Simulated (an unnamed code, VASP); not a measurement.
# The cost of calculations on AuCu5

The system is a crystal of composition AuCu5. A relaxation of cell and atoms at the r²SCAN level (6 atoms, 8×12×12 k mesh) finished in 4.8 min in the unnamed code, on 1 thread of an Intel Xeon 6975P-C (Granite Rapids).

Starting cell: 6 atoms, space group P-62m, edges of 4.251, 4.487 and 4.487 Å, angles of 120°, 90° and 90°, 12.36 Å³ per atom. Relaxation of cell and atoms, run with the unnamed code. Settings: plane waves to 500 eV with PAW; an 8×12×12 k mesh; no spin polarisation. r²SCAN took 4.8 min on 1 thread of an Intel Xeon 6975P-C (Granite Rapids). Result: relaxed volume 12.56 Å³/atom, no gap.

Starting cell: 6 atoms, space group P-62m, edges of 4.229, 4.465 and 4.465 Å, angles of 120°, 90° and 90°, 12.17 Å³ per atom. Relaxation of cell and atoms, run with VASP 6.6.1. Settings: plane waves to 600 eV with PAW (Au, Cu); an 8×12×12 k mesh; no spin polarisation; PBEsol. Result: relaxed volume 12.41 Å³/atom, no gap.

The r²SCAN run was launched with `dft run input.yaml --threads 1 --pin off --max-ram 2560MiB --backend cpu --events-out ev --progress --plain --runs-dir out`.

Each time is the wall time of a single run on a shared host, where other jobs can slow it. The unnamed code was a development build of December 2026, and later builds may differ in speed. The results hold for the settings shown, and need not be converged.
